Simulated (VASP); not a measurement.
# PtAs3 at 2 levels of theory: results, times and hardware

The system is a crystal of composition PtAs3. A relaxation of cell and atoms at the r²SCAN level (4 atoms, 4×4×4 k mesh) took 6.2 min in VASP, with 1 MPI rank on an Intel Xeon Platinum 8259CL (Cascade Lake). Every run below took under ten minutes.

Starting cell: 4 atoms, space group Pm-3m, edges of 4.233 Å, angles of 90°, 18.96 Å³ per atom. Relaxations of cell and atoms, computed with VASP 6.6.1. Settings: plane waves to 600 eV with PAW (As, Pt); a 4×4×4 k mesh; no spin polarisation. Hardware for each run: 1 MPI rank on an Intel Xeon Platinum 8259CL (Cascade Lake).

| Method | Relaxed volume (Å³/atom) | Gap (eV) | Wall time |
| --- | --- | --- | --- |
| PBE | 17.87 | none | 55 s |
| r²SCAN | 17.58 | none | 6.2 min |

No ratio is drawn from the two times, because of possibly different numbers of steps. The cell relaxes to 17.58 Å³ per atom with r²SCAN, against 17.87 with PBE. The time of r²SCAN includes a first step with PBE, which took 22 s.

Each step of the r²SCAN run was launched with `mpirun -np 1 vasp_std > vasp.out`.

Times are wall-clock times, each measured once on a shared host, where other jobs can slow it. The results hold for the settings shown, and need not be converged.
